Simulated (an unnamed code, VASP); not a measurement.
# Timings for LuSb3: PBEsol and r²SCAN

The system is a periodic cell of composition LuSb3.

Starting cell: 4 atoms, space group P1, edges of 4.355, 4.414 and 4.377 Å, angles of 89.3°, 90.3° and 90.7°, 21.03 Å³ per atom. Relaxation of cell and atoms, run with the unnamed code. Further output: DOS, Bader charges, populations and fields on a grid. Settings: plane waves to 500 eV with PAW; a 4×4×4 k mesh; no spin polarisation; started from an earlier run; r²SCAN. Result: relaxed volume 27.36 Å³/atom, no gap.

The cell is the same as at the start above. Single points with forces and stress, computed with VASP 6.6.1. Settings: a 4×4×4 k mesh; no spin polarisation. Each run used 1 MPI rank on an Intel Xeon.
- PBEsol (plane waves to 600 eV with PAW (Lu, Sb)): 57 s; no gap, pressure 34.2 GPa, largest force 5.365 eV/Å
- r²SCAN (plane waves to 660 eV with PAW (Lu, Sb); also fields on a grid): 4.2 min; no gap, pressure 38.5 GPa, largest force 5.376 eV/Å

No cost ratio is given, since the runs differ in settings. The forces show that the atoms are well away from equilibrium. The time of r²SCAN includes a first step with PBE, which took 70 s.

The r²SCAN (unnamed code) run was launched with `dft run input.yaml --threads 2 --pin off --max-ram 3584MiB --backend cpu --events-out ev --progress --plain --runs-dir out`.

Each time is the wall time of a single run on a host shared with other jobs, which makes it rough. The unnamed code was a development build of December 2026. The results hold for the settings shown, and need not be converged.
